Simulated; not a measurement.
# The cost of calculations on CH7BOSn

CH7BOSn (SMILES CB[O][SnH3]) has 11 atoms, and is taken here as neutral and with spin multiplicity 1. A run at the CCSD(T)/def2-SVP level (103 basis functions) needed 23 s, on 2 threads of an Intel Xeon at 2.5 GHz (Skylake/Cascade Lake). Every run below took under a minute.

Neighbour distances include: Sn–O 2.05 Å, B–O 1.35 Å, B–C 1.58 Å, Sn–H 1.72 to 1.73 Å. Single points, run with an electronic-structure code. Settings: core potential. Each run used 2 threads of an Intel Xeon at 2.5 GHz (Skylake/Cascade Lake).
- PBE0 (def2-TZVPD, 233 functions; also forces): 14 s; energy −356.61556 hartree, HOMO–LUMO gap 6.80 eV, dipole 2.58 D
- MP2 (def2-TZVPP, 241 functions; 7 frozen orbitals): 15 s; energy −355.79294 hartree, correlation energy −0.85339 hartree
- CCSD(T) (def2-SVP, 103 functions; 7 frozen orbitals): 23 s; energy −355.36841 hartree, correlation energy −0.60410 hartree

No ratio to PBE0/def2-TZVPD is drawn for MP2/def2-TZVPP or CCSD(T)/def2-SVP, since the runs differ in settings.

Another geometry was used too. Neighbour distances include: Sn–O 1.96 Å, B–O 1.32 Å, B–C 1.59 Å, Sn–H 1.66 to 1.67 Å. Single point, run with an electronic-structure code. Settings: def2-SVP (103 functions); no search from other starts; core potential. r²SCAN-D4 took 3.6 s on 2 threads of an Intel Xeon at 2.5 GHz (Skylake/Cascade Lake). Result: energy −356.60071 hartree.

The CCSD(T)/def2-SVP run was launched with `dft run input.yaml --threads 2 --pin off --max-ram 4350MiB --events-out events.jsonl --progress --plain --runs-dir runs`.

Each time is the wall time of a single run on a host shared with other jobs, which makes it rough. The program was a development build of December 2026, and later builds may differ in speed. Unless noted, its times include a search for a lower state from other starts. Results belong to these settings; their convergence is not shown here.
